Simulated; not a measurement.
# How long does r²SCAN take for C2H4S2?

C2H4S2 (SMILES S=CCS) has 8 atoms, and is taken here as neutral and with spin multiplicity 1. A geometry optimisation at the r²SCAN/STO-3G level (32 basis functions) needed 34 s, on 1 thread of an Arm Neoverse V1. Every run below took under a minute.

Neighbour distances at the start: C–S 1.62 to 1.84 Å, C–C 1.47 Å, S–H 1.33 Å, C–H 1.09 Å. Geometry optimisations, run with an electronic-structure code.

| Method | Basis | Energy (hartree) | Dipole (D) | Wall time | Hardware | Notes |
| --- | --- | --- | --- | --- | --- | --- |
| revPBE | 6-31G* (76 functions) | −874.77164 | 1.34 | 35 s | 1 thread, Intel Xeon at 2.5 GHz (Skylake/Cascade Lake) |  |
| r²SCAN | STO-3G (32 functions) | −865.11921 | 0.51 | 34 s | 1 thread, Arm Neoverse V1 | unrestricted |

No cost ratio is given, since the runs differ in hardware and settings.

The r²SCAN/STO-3G run was launched with `dft run input.yaml --threads 1 --pin off --max-ram 2048MiB --backend cpu --events-out ev --progress --plain --runs-dir out`.

Each time is the wall time of a single run on a shared host, where other jobs can slow it. The program was a development build of December 2026, and later builds may differ in speed. Unless noted, its times include a search for a lower state from other starts. The results hold for the settings shown, and need not be converged.
